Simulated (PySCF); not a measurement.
# C4H8F3OS at 2 levels of theory: results, times and hardware

C4H8F3OS (SMILES C[S+](C)COC(F)(F)F) has 17 atoms, and is taken here with a charge of +1 and with spin multiplicity 1. A TDDFT calculation at the PBE0/def2-SVPD level (263 basis functions) took 72 s in PySCF, on 1 thread of an Arm Neoverse V2. Every run below took under five minutes.

Neighbour distances: C–S 1.80 to 1.87 Å, C–F 1.31 to 1.35 Å, C–O 1.35 to 1.39 Å, C–H 1.09 to 1.10 Å. TDDFT calculations with polarisability, run with PySCF 2.14.0 (with in-house routines). Settings: density fitting. Each one ran with 1 thread of an Arm Neoverse V2.

| Method | Basis | Lowest singlet excitation (eV) | HOMO–LUMO gap (eV) | Wall time | Notes |
| --- | --- | --- | --- | --- | --- |
| B97-2 | STO-3G (57 functions) | 7.26 | 8.22 | 4.1 s | 1 singlet; Tamm–Dancoff |
| PBE0 | def2-SVPD (263 functions) | 7.65 | 8.90 | 72 s | 6 singlets and 2 triplets |

No cost ratio is given, since the runs differ in settings.

Times are wall-clock times, each measured once on a shared host, where other jobs can slow it. Results belong to these settings; their convergence is not shown here.
